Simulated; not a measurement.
# What HF and r²SCAN cost for CH3F3OSi

CH3F3OSi has 9 atoms, and is taken here as neutral and with spin multiplicity 1. A run at the r²SCAN-D4/def2-SVP level (103 basis functions) took 0.80 s, on 2 threads of an Intel Xeon 6975P-C (Granite Rapids). Every run below took under ten seconds.

Neighbour distances include: Si–F 1.63 Å, C–F 1.37 Å, C–O 1.37 Å, O–H 0.97 Å. No bond of normal length joins CH3FO and SiF2, which come within 2.41 Å. Single points, computed with an electronic-structure code. Each one ran with 2 threads of an Intel Xeon 6975P-C (Granite Rapids).

| Method | Basis | Energy (hartree) | HOMO–LUMO gap (eV) | Wall time | Notes |
| --- | --- | --- | --- | --- | --- |
| r²SCAN-D4 | def2-SVP (103 functions) | −703.60776 | 5.06 | 0.80 s | no search from other starts |
| HF | STO-3G (37 functions) | −692.70777 | – | 0.12 s |  |

No cost ratio is given, since the runs differ in settings.

The r²SCAN-D4/def2-SVP run was launched with `dft run input.yaml --threads 2 --pin off --max-ram 4350MiB --events-out events.jsonl --progress --plain --runs-dir runs`.

Times are wall-clock times, each measured once on a shared host, where other jobs can slow it. The times of the program are those of a development build of December 2026. Unless noted, its times include a search for a lower state from other starts. Results belong to these settings; their convergence is not shown here.
